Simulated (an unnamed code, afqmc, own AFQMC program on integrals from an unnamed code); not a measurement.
# CH6MoN2O at 16 levels of theory: results, times and hardware

CH6MoN2O (SMILES [CH3][Mo](=[NH])(=[NH])[OH]) has 11 atoms, and is taken here as neutral and with spin multiplicity 1. A run at the CCSD(T)/def2-TZVPP level (264 basis functions) finished in 5.3 min in the unnamed code, on 4 threads of an Arm Neoverse V2.

Neighbour distances include: Mo–O 1.89 Å, Mo–N 1.72 to 1.73 Å, Mo–C 2.11 Å, O–H 0.96 Å. Single points, run with the unnamed code. Settings: core potential. Each run used 4 threads of an Arm Neoverse V2.

| Method | Basis | Energy (hartree) | Correlation energy (hartree) | HOMO–LUMO gap (eV) | Dipole (D) | Wall time | Notes |
| --- | --- | --- | --- | --- | --- | --- | --- |
| LDA | def2-TZVPP (264 functions) | −292.91741 | – | 4.00 | – | 1.2 s |  |
| revPBE-D4 | def2-TZVPP (264 functions) | −294.86489 | – | 4.04 | – | 2.0 s |  |
| B97M-V | def2-TZVPP (264 functions) | −294.79544 | – | 4.48 | – | 9.5 s |  |
| r²SCAN-D4 | def2-TZVPP (264 functions) | −294.75944 | – | 4.38 | 1.52 | 5.0 s | also forces |
| BHLYP-D4 | def2-TZVPP (264 functions) | −294.55528 | – | 8.32 | – | 3.1 s |  |
| HSE06-D4 | def2-TZVPP (264 functions) | −294.54711 | – | 5.39 | – | 3.2 s |  |
| PBE0-D4 | def2-TZVPP (264 functions) | −294.55923 | – | 6.18 | – | 2.9 s |  |
| PBE-QIDH | def2-TZVPP (264 functions) | −294.46183 | – | – | – | 6.5 s | 4 frozen orbitals |
| MP2 | def2-QZVPP (489 functions) | −294.32886 | −1.57301 | – | – | 22 s | 4 frozen orbitals |
| RPA@PBE | def2-TZVPP (264 functions) | −294.78629 | −2.12277 | – | – | 6.0 s | 4 frozen orbitals |
| CCSD(T) | def2-TZVPP (264 functions) | −294.23226 | −1.49227 | – | – | 5.3 min | 4 frozen orbitals |

At the same numerical settings on the same kind of machine, PBE-QIDH/def2-TZVPP took about 5.2 times as long as LDA/def2-TZVPP, RPA@PBE/def2-TZVPP about 4.8 times and CCSD(T)/def2-TZVPP about 250 times. No ratio to LDA/def2-TZVPP is drawn for r²SCAN-D4/def2-TZVPP or MP2/def2-QZVPP, since the runs differ in settings.

Neighbour distances include: Mo–O 1.89 Å, Mo–N 1.72 to 1.73 Å, Mo–C 2.11 Å, O–H 0.96 Å. Single points, run with the unnamed code. Settings: core potential. Hardware for each run: one NVIDIA H100 GPU and 1 thread of an AMD EPYC 7R13 (Zen 3).

| Method | Basis | Energy (hartree) | Correlation energy (hartree) | Wall time | Notes |
| --- | --- | --- | --- | --- | --- |
| PBE | def2-TZVP (200 functions) | −294.60501 | – | 4.1 s | unrestricted |
| r²SCAN | def2-TZVP (200 functions) | −294.74750 | – | 4.8 s | unrestricted |
| PBE0 | def2-TZVP (200 functions) | −294.54143 | – | 6.0 s | unrestricted |
| B2PLYP | def2-TZVP (200 functions) | −294.47093 | – | 8.0 s | 8 frozen orbitals; unrestricted |
| CCSD(T) | def2-TZVPP (264 functions) | −293.93728 | −1.19820 | 5.5 s | 8 frozen orbitals |

No ratio to PBE/def2-TZVP is drawn for the higher levels, because of different settings or searches for a lower state.

The geometry is the same as just above. Single point, run with afqmc (an in-house AFQMC program). Settings: def2-SVP (117 functions); unrestricted; 32 correlated electrons; integrals made beforehand. AFQMC/HF (phaseless, with the HF trial state; statistical error 3.69 millihartree) result: energy −293.42839 hartree.

The CCSD(T)/def2-TZVPP (CPU) run was launched with `dft run in.yaml --threads 4 --pin off --events-out ev --progress --plain --max-ram 10444MiB`.

Times are wall-clock times, each measured once on a shared host, where other jobs can slow it. Other jobs may have used the GPU too. The unnamed code was a development build of December 2026, and later builds may differ in speed. Unless noted, its times include a search for a lower state from other starts. The results hold for the settings shown, and need not be converged.
